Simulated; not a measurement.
# How long does PBE0 take for Al3Si7?

Al3Si7 has 10 atoms, and is taken here with a charge of −1 and with spin multiplicity 3, which need not be its ground state. A run at the PBE0-D4/def2-SVP level (180 basis functions) needed 30 s, on 4 threads of an Arm Neoverse V1. Every run below took under a minute.

Neighbour distances: Si–Si 2.38 to 2.72 Å, Al–Si 2.42 to 2.82 Å, Al–Al 2.74 to 3.00 Å. Single points, computed with an electronic-structure code. Settings: def2-SVP (180 functions); unrestricted; no search from other starts. Hardware for each run: 4 threads of an Arm Neoverse V1.

| Method | Energy (hartree) | Wall time | Notes |
| --- | --- | --- | --- |
| PBE-D4 | −2751.61212 | 16 s | started from an earlier run |
| r²SCAN-D4 | −2752.73466 | 46 s | started from an earlier run |
| PBE0-D4 | −2751.82877 | 30 s |  |

No ratio to PBE-D4 is drawn for r²SCAN-D4 or PBE0-D4, because of different settings or a start from an earlier run.

The PBE0-D4 run was launched with `dft run in.yaml --threads 4 --pin off --events-out ev --progress --plain --max-ram 6963MiB`.

Times are wall-clock times, each measured once on a host shared with other jobs, which makes it rough. The program was a development build of December 2026, and later builds may differ in speed. Results belong to these settings; their convergence is not shown here.
